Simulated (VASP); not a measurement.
# How long does HSE06 take for GeBi3?

The system is a crystal of composition GeBi3. A run at the HSE06 level (4 atoms, 3×3×3 k mesh) finished in 24 min in VASP, with 1 MPI rank on an Intel Xeon.

Cell: 4 atoms, space group Fm-3m, edges of 5.469 Å, angles of 60°, 28.91 Å³ per atom. Single points, computed with VASP 6.6.1. Settings: a 3×3×3 k mesh; no spin polarisation.

| Method | Basis | Gap (eV) | Pressure (GPa) | Wall time | Hardware | Notes |
| --- | --- | --- | --- | --- | --- | --- |
| PBE | PAW (Bi_d, Ge_d), 520 eV | none | −0.4 | 18 s | 1 MPI rank, Intel Xeon Platinum 8488C (Sapphire Rapids) |  |
| r²SCAN | PAW (Bi_d, Ge_d), 550 eV | none | −1.2 | 2.6 min | 1 MPI rank, Intel Xeon Platinum 8481C (Sapphire Rapids) |  |
| HSE06 | PAW (Bi_d, Ge_d), 410 eV | none | −2.4 | 24 min | 1 MPI rank, Intel Xeon | also fields on a grid |

No ratio to PBE is drawn for r²SCAN or HSE06, since the runs differ in hardware and settings. The times of r²SCAN and HSE06 include a first step with PBE, which took 33 s and 11 s.

The starting cell is the same as above. Relaxation of cell and atoms, run with VASP 6.6.1. Settings: plane waves to 600 eV with PAW (Bi_d, Ge_d); a 5×5×5 k mesh; no spin polarisation. r²SCAN took 9.5 min with 1 MPI rank on an Intel Xeon Platinum 8259CL (Cascade Lake). Result: relaxed volume 28.37 Å³/atom, no gap.

The time of r²SCAN includes a first step with PBE, which took 41 s.

Each step of the HSE06 run was launched with `mpirun -np 1 vasp_std > vasp.out`.

Each time is the wall time of a single run on a host shared with other jobs, which makes it rough. The 3×3×3 mesh is coarse, and a denser one would cost more. The results hold for the settings shown, and need not be converged.
